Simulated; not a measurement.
# C9H13F9O3Si: results and run times by method

C9H13F9O3Si (SMILES CO[Si](CCC(F)(F)C(F)(F)C(F)(F)C(F)(F)F)(OC)OC) has 35 atoms, and is taken here as neutral and with spin multiplicity 1. A run at the RPA@PBE/def2-SVP level (377 basis functions) took 11 s, on one NVIDIA H100 GPU and 2 threads of an AMD EPYC 7R13 (Zen 3), building on an earlier run. Every run below took under a minute.

Neighbour distances include: Si–O 1.67 Å, Si–C 1.87 Å, C–F 1.34 to 1.37 Å, C–O 1.41 to 1.42 Å. Single points, run with an electronic-structure code. Settings: no search from other starts. Each one ran with one NVIDIA H100 GPU and 2 threads of an AMD EPYC 7R13 (Zen 3).

| Method | Basis | Energy (hartree) | Correlation energy (hartree) | HOMO–LUMO gap (eV) | Wall time | Notes |
| --- | --- | --- | --- | --- | --- | --- |
| PBE-D4 | def2-SVP (377 functions) | −1761.80971 | – | 6.40 | 8.5 s | started from an earlier run |
| r²SCAN-D4 | def2-TZVP (766 functions) | −1764.63280 | – | 6.88 | 8.0 s | density fitting; started from an earlier run |
| HF | 6-31G (228 functions) | −1756.36400 | – | 16.72 | 5.5 s |  |
| B3LYP-D4 | 6-31G (228 functions) | −1764.23115 | – | 8.07 | 7.5 s |  |
| PBE0-D4 | def2-SVP (377 functions) | −1761.86741 | – | 9.11 | 9.5 s | started from an earlier run |
| MP2 | def2-SVP (377 functions) | −1759.23691 | −3.51595 | – | 11 s | 26 frozen orbitals; started from an earlier run |
| RPA@PBE | def2-SVP (377 functions) | −1760.82905 | −5.32118 | – | 11 s | 26 frozen orbitals; started from an earlier run |

No ratio to PBE-D4/def2-SVP is drawn for the higher levels, because of different settings or a start from an earlier run.

The RPA@PBE/def2-SVP run was launched with `dft run in.yaml --threads 2 --pin off --events-out ev --progress --plain --max-ram 32768MiB --backend cuda --devices 0, --max-vram 18GiB`.

Times are wall-clock times, each measured once on a host shared with other jobs, which makes it rough. Other jobs may have used the GPU too. The times of the program are those of a development build of December 2026. The results hold for the settings shown, and need not be converged.
